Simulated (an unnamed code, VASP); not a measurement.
# TiPdAs2: results and run times by method

The system is a crystal of composition TiPdAs2. A relaxation of cell and atoms at the r²SCAN+rVV10 level (4 atoms, 8×8×8 k mesh) took 1.8 h in VASP, with 1 MPI rank on an Intel Xeon.

Starting cell: 4 atoms, space group R-3m, edges of 5.925 Å, angles of 37.3°, 17.12 Å³ per atom. Relaxation of cell and atoms, computed with VASP 6.6.1. Settings: plane waves to 550 eV with PAW (As, Pd, Ti_sv); an 8×8×8 k mesh; no spin polarisation. r²SCAN+rVV10 took 1.8 h with 1 MPI rank on an Intel Xeon. Result: relaxed volume 17.57 Å³/atom, no gap.

The time of r²SCAN+rVV10 includes a first relaxation with PBE, which took 21 min.

Starting cell: 4 atoms, space group R-3m, edges of 6.790 Å, angles of 33.5°, 21.28 Å³ per atom. Relaxation of cell and atoms, computed with the unnamed code. Further output: fields on a grid. Settings: plane waves to 420 eV with PAW; a 6×6×6 k mesh; no spin polarisation; PBEsol. Result: relaxed volume 17.12 Å³/atom, no gap.

Each step of the r²SCAN+rVV10 run was launched with `mpirun -np 1 vasp_std > vasp.out`.

Each time is the wall time of a single run on a host shared with other jobs, which makes it rough. The unnamed code was a development build of December 2026. Results belong to these settings; their convergence is not shown here.
